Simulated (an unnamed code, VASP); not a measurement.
Timings for NaYCl4: PBEsol and r²SCAN

The system is a crystal of composition NaYCl4. A relaxation of cell and atoms at the r²SCAN+rVV10 level (6 atoms, 4×4×4 k mesh) needed 4.2 min in the unnamed code, on 2 threads of an Intel Xeon at 2.5 GHz (Skylake/Cascade Lake).

Starting cell: 6 atoms, space group I-4, edges of 6.348 Å, angles of 108.6°, 108.6° and 111.3°, 32.80 Å³ per atom. Relaxation of cell and atoms, run with the unnamed code. Settings: plane waves to 500 eV with PAW; a 4×4×4 k mesh; no spin polarisation. r²SCAN+rVV10 took 4.2 min on 2 threads of an Intel Xeon at 2.5 GHz (Skylake/Cascade Lake). Result: relaxed volume 30.49 Å³/atom, gap 5.30 eV.

The cell is the same as at the start above. Single point with forces, stress and fields on a grid, run with VASP 6.6.1. Settings: plane waves to 500 eV with PAW (Cl, Na_pv, Y_sv); a 6×6×6 k mesh; no spin polarisation; PBEsol. Result: gap 5.09 eV, pressure −0.1 GPa, largest force 0.009 eV/Å.

The r²SCAN+rVV10 run was launched with:
    dft run input.yaml --threads 2 --pin off --max-ram 2211MiB --backend cpu --events-out ev --progress --plain --runs-dir out

Times are wall-clock times, each measured once on a host shared with other jobs, which makes it rough. The times of the unnamed code are those of a development build of December 2026. Gaps are read on the k mesh, which can miss the band edges. The results hold for the settings shown, and need not be converged.
